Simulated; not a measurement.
# The cost of calculations on Hf2S

The system is a crystal of composition Hf2S. A run at the r²SCAN level (3 atoms, 12×12×12 k mesh) finished in 88 s, on 1 thread of an Arm Neoverse V1.

Starting cell: 3 atoms, space group R3m, edges of 6.349 Å, angles of 30.4°, 19.41 Å³ per atom. Relaxation of cell and atoms, run with an electronic-structure code. Settings: plane waves to 420 eV with PAW; an 18×18×18 k mesh; no spin polarisation. PBE took 11 min on 1 thread of an Intel Xeon Platinum 8488C (Sapphire Rapids). Result: relaxed volume 19.43 Å³/atom, no gap.

Another cell: 3 atoms, space group R3m, edges of 6.329 Å, angles of 30.6°, 19.43 Å³ per atom. Single point with forces and stress, computed with an electronic-structure code. Settings: plane waves to 500 eV with PAW; a 12×12×12 k mesh; no spin polarisation. r²SCAN took 88 s on 1 thread of an Arm Neoverse V1. Result: no gap, pressure −1.2 GPa, largest force 0.074 eV/Å.

The r²SCAN run was launched with `dft run input.yaml --threads 1 --pin off --max-ram 2560MiB --backend cpu --events-out ev --progress --plain --runs-dir out`.

Each time is the wall time of a single run on a shared host, where other jobs can slow it. The program was a development build of December 2026, and later builds may differ in speed. The results hold for the settings shown, and need not be converged.
